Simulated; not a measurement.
How long does r²SCAN take for CH4Al2Si?

CH4Al2Si has 8 atoms, and is taken here as neutral and with spin multiplicity 1. A run at the r²SCAN-D4/def2-SVP level (88 basis functions) finished in 1.5 s, on 1 thread of an Intel Xeon 6975P-C (Granite Rapids). Every run below took under ten seconds.

Neighbour distances include: Al–Si 2.59 to 2.62 Å, Al–Al 2.53 Å, Si–C 1.80 Å, Al–C 1.96 Å. Single points, computed with an electronic-structure code. Each one ran with 1 thread of an Intel Xeon 6975P-C (Granite Rapids).

Method     Basis                    Energy (hartree)  HOMO–LUMO gap (eV)  Wall time  Notes
r²SCAN-D4  def2-SVP (88 functions)  −814.37889        2.09                1.5 s      no search from other starts
HF         STO-3G (36 functions)    −803.16560        –                   0.16 s

No ratio is drawn from the two times, since the runs differ in settings.

The r²SCAN-D4/def2-SVP run was launched with:
    dft run input.yaml --threads 1 --pin off --max-ram 2610MiB --events-out events.jsonl --progress --plain --runs-dir runs

Times are wall-clock times, each measured once on a shared host, where other jobs can slow it. The times of the program are those of a development build of December 2026. Unless noted, its times include a search for a lower state from other starts. The results hold for the settings shown, and need not be converged.
